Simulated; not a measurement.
# How long does CCSD(T) take for C4H8AlB?

C4H8AlB (SMILES B[CH2][AlH][CH2]C#C) has 14 atoms, and is taken here as neutral and with spin multiplicity 1. A run at the CCSD(T)/def2-SVP level (128 basis functions) took 9.0 s, on 2 threads of an Intel Xeon 6975P-C (Granite Rapids).

Neighbour distances include: Al–C 1.98 Å, C–C 1.21 to 1.45 Å, B–C 1.52 Å, Al–H 1.58 Å. Single points, computed with an electronic-structure code. Hardware for each run: 2 threads of an Intel Xeon 6975P-C (Granite Rapids).

| Method | Basis | Energy (hartree) | Correlation energy (hartree) | Wall time | Notes |
| --- | --- | --- | --- | --- | --- |
| MP2 | def2-TZVPP (309 functions) | −423.56050 | −0.83036 | 9.0 s | 10 frozen orbitals |
| CCSD(T) | def2-SVP (128 functions) | −423.21800 | −0.77132 | 9.0 s | 10 frozen orbitals |

No cost ratio is given, since the runs differ in settings.

Another geometry was used too. Neighbour distances include: Al–C 2.01 Å, C–C 1.20 to 1.45 Å, B–C 1.53 Å, Al–H 1.55 Å. Single point, computed with an electronic-structure code. Settings: def2-SVP (128 functions); no search from other starts. r²SCAN-D4 took 1.5 s on 2 threads of an Intel Xeon 6975P-C (Granite Rapids). Result: energy −424.06848 hartree, HOMO–LUMO gap 3.26 eV.

The CCSD(T)/def2-SVP run was launched with `dft run input.yaml --threads 2 --pin off --max-ram 5220MiB --events-out events.jsonl --progress --plain --runs-dir runs`.

Times are wall-clock times, each measured once on a host shared with other jobs, which makes it rough. The program was a development build of December 2026, and later builds may differ in speed. Unless noted, its times include a search for a lower state from other starts. The results hold for the settings shown, and need not be converged.
